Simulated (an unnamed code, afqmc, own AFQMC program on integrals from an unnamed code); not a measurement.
# What PBE cost for BSiCl

BSiCl has 3 atoms, and is taken here as neutral and with spin multiplicity 1.

Neighbour distances: Si–Cl 2.08 Å, B–Si 1.91 Å. The geometry need not be a minimum. Single points, computed with the unnamed code. Each one ran with 1 thread of an Intel Xeon at 2.5 GHz.

| Method | Basis | Energy (hartree) | Correlation energy (hartree) | Dipole (D) | Wall time | Notes |
| --- | --- | --- | --- | --- | --- | --- |
| LDA | cc-pVDZ (50 functions) | −771.46155 | – | – | 13 s | unrestricted |
| PBE | cc-pVDZ (50 functions) | −774.02405 | – | – | 43 s | unrestricted |
| B97M-V | cc-pVDZ (50 functions) | −774.21794 | – | – | 90 s | unrestricted |
| r²SCAN | cc-pVDZ (50 functions) | −774.32572 | – | 0.51 | 55 s | unrestricted; also forces |
| HF | cc-pVDZ (50 functions) | −772.99975 | – | – | 19 s | unrestricted |
| B3LYP | cc-pVDZ (50 functions) | −774.43152 | – | – | 33 s | unrestricted |
| PBE0 | cc-pVDZ (50 functions) | −774.08844 | – | 0.55 | 41 s | unrestricted; also forces |
| ωB97M-V | cc-pVDZ (50 functions) | −774.33927 | – | 0.65 | 94 s | unrestricted; also forces |
| B2PLYP | cc-pVDZ (50 functions) | −774.09134 | – | – | 33 s | 11 frozen orbitals; unrestricted |
| MP2 | 6-31G* (53 functions) | −773.14969 | −0.24683 | – | 5.5 s | 11 frozen orbitals; also forces |
| RPA@PBE | cc-pVDZ (50 functions) | −773.43521 | −0.47588 | – | 63 s | 11 frozen orbitals; unrestricted |
| BCCD | cc-pVDZ (50 functions) | −773.28345 | −0.28370 | – | 96 s | 11 frozen orbitals; unrestricted; also forces |

No ratio to PBE/cc-pVDZ is drawn for the higher levels, because of different settings or searches for a lower state. ⟨S²⟩ of the unrestricted determinant reaches 1.29, against 0.00 for a pure spin state. The T1 diagnostic reaches 0.063, so coupled cluster is less dependable here than usual. A busy host probably lengthened the run of HF/cc-pVDZ.

Another geometry was used too. Neighbour distances: Si–Cl 2.06 Å, B–Si 1.91 Å. Single point, computed with afqmc (an in-house AFQMC program). Settings: cc-pVDZ (50 functions); 14 correlated electrons; integrals made beforehand. AFQMC/CISD (phaseless, with the CISD trial state; statistical error 1.20 millihartree) result: energy −773.28986 hartree.

The AFQMC/CISD/cc-pVDZ run was launched with `afqmc ham --method phaseless --trial cisd --walkers 60 --populations 1 --least-time 40 --time-step 0.005 --steps-per-block 50 --equilibration-blocks 28 --max-blocks 300 --target-error 0.00045 --factor-cut 1e-05 --seed 7376 --release-times 0.24,0.51,0.99,1.62,2.4 --release-step 0.03 --release-every 4 --taylor-order 6`.

Times are wall-clock times, each measured once on a host shared with other jobs, which makes it rough. The unnamed code was a development build of December 2026, and later builds may differ in speed. Unless noted, its times include a search for a lower state from other starts. The results hold for the settings shown, and need not be converged.
